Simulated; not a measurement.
What r²SCAN and CCSD(T) cost for C3H6F2GeO

C3H6F2GeO (SMILES C[C]1([GeH]([F])[F])CO1) has 13 atoms, and is taken here as neutral and with spin multiplicity 1. A run at the CCSD(T)/def2-SVP level (146 basis functions) finished in 25 s, on 4 threads of an Intel Xeon Platinum 8488C (Sapphire Rapids).

Neighbour distances include: Ge–F 1.74 Å, Ge–C 1.96 Å, C–O 1.42 to 1.44 Å, C–C 1.48 to 1.51 Å. Single points, computed with an electronic-structure code. Each one ran with 4 threads of an Intel Xeon Platinum 8488C (Sapphire Rapids).

Method   Basis                       Energy (hartree)  Correlation energy (hartree)  Wall time  Notes
MP2      def2-TZVPP (318 functions)  −2467.89564       −1.49062                      6.6 s      15 frozen orbitals
CCSD(T)  def2-SVP (146 functions)    −2466.92130       −1.26204                      25 s       15 frozen orbitals

No cost ratio is given, since the runs differ in settings.

Another geometry was used too. Neighbour distances include: Ge–F 1.74 to 1.75 Å, Ge–C 2.00 Å, C–O 1.40 Å, C–C 1.46 to 1.50 Å. Single point, run with an electronic-structure code. Settings: def2-SVP (146 functions); no search from other starts. r²SCAN-D4 took 1.1 s on 4 threads of an Intel Xeon Platinum 8488C (Sapphire Rapids). Result: energy −2469.11279 hartree.

The CCSD(T)/def2-SVP run was launched with:
    dft run input.yaml --threads 4 --pin off --max-ram 7830MiB --events-out events.jsonl --progress --plain --runs-dir runs

Each time is the wall time of a single run on a host shared with other jobs, which makes it rough. The times of the program are those of a development build of December 2026. Unless noted, its times include a search for a lower state from other starts. The results hold for the settings shown, and need not be converged.
